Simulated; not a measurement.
# CH3ClFSi: results and run times by method

CH3ClFSi (SMILES F.[CH2][Si]Cl) has 7 atoms, and is taken here as neutral and with spin multiplicity 2. A run at the r²SCAN-D4/def2-SVP level (79 basis functions) finished in 2.9 s, on 1 thread of an Intel Xeon Platinum 8488C (Sapphire Rapids). Every run below took under ten seconds.

Neighbour distances: Si–Cl 2.10 Å, Si–C 1.79 Å, F–H 0.95 Å, C–H 1.08 Å. No bond of normal length joins CH2ClSi and HF, which come within 2.01 Å. Single points, computed with an electronic-structure code. Settings: unrestricted. Hardware for each run: 1 thread of an Intel Xeon Platinum 8488C (Sapphire Rapids).

| Method | Basis | Energy (hartree) | Wall time | Notes |
| --- | --- | --- | --- | --- |
| r²SCAN-D4 | def2-SVP (79 functions) | −888.92282 | 2.9 s | no search from other starts |
| HF | STO-3G (31 functions) | −877.28513 | 0.26 s |  |

No ratio is drawn from the two times, since the runs differ in settings. ⟨S²⟩ of the unrestricted determinant reaches 1.03, against 0.75 for a pure spin state.

The r²SCAN-D4/def2-SVP run was launched with `dft run input.yaml --threads 1 --pin off --max-ram 2610MiB --events-out events.jsonl --progress --plain --runs-dir runs`.

Each time is the wall time of a single run on a shared host, where other jobs can slow it. The times of the program are those of a development build of December 2026. Unless noted, its times include a search for a lower state from other starts. Results belong to these settings; their convergence is not shown here.
